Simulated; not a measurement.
# C4H5F3Ge: results and run times by method

C4H5F3Ge (SMILES C#[C][GeH2][CH2]C(F)(F)F) has 13 atoms, and is taken here as neutral and with spin multiplicity 1. A run at the CCSD(T)/def2-SVP level (155 basis functions) finished in 70 s, on 4 threads of an Arm Neoverse V1.

Neighbour distances include: Ge–C 1.90 to 1.97 Å, C–F 1.35 Å, C–C 1.22 to 1.50 Å, Ge–H 1.53 Å. Single points, run with an electronic-structure code. Hardware for each run: 4 threads of an Arm Neoverse V1.

| Method | Basis | Energy (hartree) | Correlation energy (hartree) | Wall time | Notes |
| --- | --- | --- | --- | --- | --- |
| MP2 | def2-TZVPP (335 functions) | −2529.84659 | −1.62907 | 11 s | 16 frozen orbitals |
| CCSD(T) | def2-SVP (155 functions) | −2528.77670 | −1.37263 | 70 s | 16 frozen orbitals |

No cost ratio is given, since the runs differ in settings.

Another geometry was used too. Neighbour distances include: Ge–C 1.90 to 1.98 Å, C–F 1.34 to 1.35 Å, C–C 1.20 to 1.49 Å, Ge–H 1.49 Å. Single point, run with an electronic-structure code. Settings: def2-SVP (155 functions); no search from other starts. r²SCAN-D4 took 2.2 s on 4 threads of an Arm Neoverse V1. Result: energy −2531.08170 hartree.

The CCSD(T)/def2-SVP run was launched with `dft run input.yaml --threads 4 --pin off --max-ram 7830MiB --events-out events.jsonl --progress --plain --runs-dir runs`.

Each time is the wall time of a single run on a shared host, where other jobs can slow it. The times of the program are those of a development build of December 2026. Unless noted, its times include a search for a lower state from other starts. Results belong to these settings; their convergence is not shown here.
